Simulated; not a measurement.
The cost of calculations on C3H2AlO

C3H2AlO has 7 atoms, and is taken here with a charge of −1 and with spin multiplicity 1. A run at the r²SCAN-D4/def2-SVPD level (123 basis functions) needed 1.9 s, on 2 threads of an Arm Neoverse V2. Every run below took under ten seconds.

Neighbour distances include: Al–O 1.74 Å, Al–C 2.01 to 2.14 Å, C–O 1.49 Å, C–C 1.47 to 1.50 Å. Single points, computed with an electronic-structure code. Each one ran with 2 threads of an Arm Neoverse V2.

Method     Basis                      Energy (hartree)  Wall time  Notes
r²SCAN-D4  def2-SVPD (123 functions)  −432.73155        1.9 s      no search from other starts
HF         STO-3G (31 functions)      −425.88569        0.10 s

No cost ratio is given, since the runs differ in settings.

The r²SCAN-D4/def2-SVPD run was launched with:
    dft run input.yaml --threads 2 --pin off --max-ram 4350MiB --events-out events.jsonl --progress --plain --runs-dir runs

Times are wall-clock times, each measured once on a shared host, where other jobs can slow it. The times of the program are those of a development build of December 2026. Unless noted, its times include a search for a lower state from other starts. Results belong to these settings; their convergence is not shown here.
